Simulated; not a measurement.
The cost of calculations on C8H8Ni

C8H8Ni (SMILES [CH]12[CH]3[CH]4[CH]5[CH]1[Ni]234516[CH]2[CH]1[CH]26) has 17 atoms, and is taken here as neutral and with spin multiplicity 1. A run at the RPA@PBE/def2-TZVPP level (424 basis functions) took 7.5 s, on one NVIDIA H100 GPU and 4 threads of an AMD EPYC 7R13 (Zen 3). Every run below took under a minute.

Neighbour distances: Ni–C 1.90 to 2.12 Å, C–C 1.42 Å, C–H 1.08 Å. Single points, computed with an electronic-structure code. Each one ran with one NVIDIA H100 GPU and 4 threads of an AMD EPYC 7R13 (Zen 3).

Method      Basis                       Energy (hartree)  Correlation energy (hartree)  HOMO–LUMO gap (eV)  Dipole (D)  Wall time  Notes
LDA         def2-TZVPP (424 functions)  −1812.59174       –                             3.32                –           3.2 s
revPBE-D4   def2-TZVPP (424 functions)  −1817.93982       –                             3.35                –           3.8 s
B97M-V      def2-TZVPP (424 functions)  −1817.75694       –                             3.73                –           6.0 s
r²SCAN-D4   def2-TZVPP (424 functions)  −1817.87514       –                             3.64                1.56        4.1 s      also forces
HSE06-D4    def2-TZVPP (424 functions)  −1817.41176       –                             4.74                –           6.5 s
PBE0-D4     def2-TZVPP (424 functions)  −1817.43535       –                             5.51                –           5.5 s
r²SCANh-D4  def2-TZVPP (424 functions)  −1817.82452       –                             4.51                –           7.5 s
PBE-QIDH    def2-TZVPP (424 functions)  −1817.29205       –                             –                   –           7.0 s      13 frozen orbitals
MP2         def2-QZVPP (796 functions)  −1816.86092       −2.54090                      –                   –           58 s       13 frozen orbitals
RPA@PBE     def2-TZVPP (424 functions)  −1817.39056       −3.23449                      –                   –           7.5 s      13 frozen orbitals

No ratio to LDA/def2-TZVPP is drawn for the higher levels, because of different settings or a GPU on a shared host.

Another geometry was used too. Neighbour distances: Ni–C 1.82 to 2.25 Å, C–C 1.47 to 1.76 Å, C–H 0.75 to 1.34 Å. The geometry need not be a minimum. Single point, run with an electronic-structure code. Settings: def2-mTZVP (209 functions); density fitting. CCSD(T) (17 frozen orbitals) took 39 s on one NVIDIA H100 GPU and 4 threads of an AMD EPYC 7R13 (Zen 3). Result: energy −1815.24743 hartree, correlation energy −1.67112 hartree.

The T1 diagnostic reaches 0.080, so coupled cluster is less dependable here than usual.

The RPA@PBE/def2-TZVPP run was launched with:
    dft run in.yaml --threads 4 --pin off --events-out ev --progress --plain --max-ram 66560MiB --backend cuda --devices 0, --max-vram 37GiB

Each time is the wall time of a single run on a host shared with other jobs, which makes it rough. Other jobs may have used the GPU too. The times of the program are those of a development build of December 2026. Unless noted, its times include a search for a lower state from other starts. Results belong to these settings; their convergence is not shown here.
